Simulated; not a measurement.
# GaBGeH2Cl: results and run times by method

GaBGeH2Cl (SMILES [Ga][Ge]1<-[BH2][Cl]->1) has 6 atoms, and is taken here as neutral and with spin multiplicity 2. A run at the CCSD(T)/def2-SVP level (106 basis functions) took 43 s, on 2 threads of an Intel Xeon Platinum 8488C (Sapphire Rapids).

Neighbour distances include: Ga–Ge 2.74 Å, Ge–Cl 2.53 Å, B–Ge 2.17 Å, B–Cl 2.01 Å. Single points, run with an electronic-structure code. Settings: unrestricted. Each one ran with 2 threads of an Intel Xeon Platinum 8488C (Sapphire Rapids).

| Method | Basis | Energy (hartree) | Correlation energy (hartree) | Wall time | Notes |
| --- | --- | --- | --- | --- | --- |
| MP2 | def2-TZVPP (197 functions) | −4484.71732 | −0.73624 | 21 s | 24 frozen orbitals |
| CCSD(T) | def2-SVP (106 functions) | −4483.95792 | −0.67498 | 43 s | 24 frozen orbitals |

No ratio is drawn from the two times, since the runs differ in settings.

The CCSD(T)/def2-SVP run was launched with `dft run input.yaml --threads 2 --pin off --max-ram 4350MiB --events-out events.jsonl --progress --plain --runs-dir runs`.

Each time is the wall time of a single run on a shared host, where other jobs can slow it. The program was a development build of December 2026, and later builds may differ in speed. Unless noted, its times include a search for a lower state from other starts. Results belong to these settings; their convergence is not shown here.
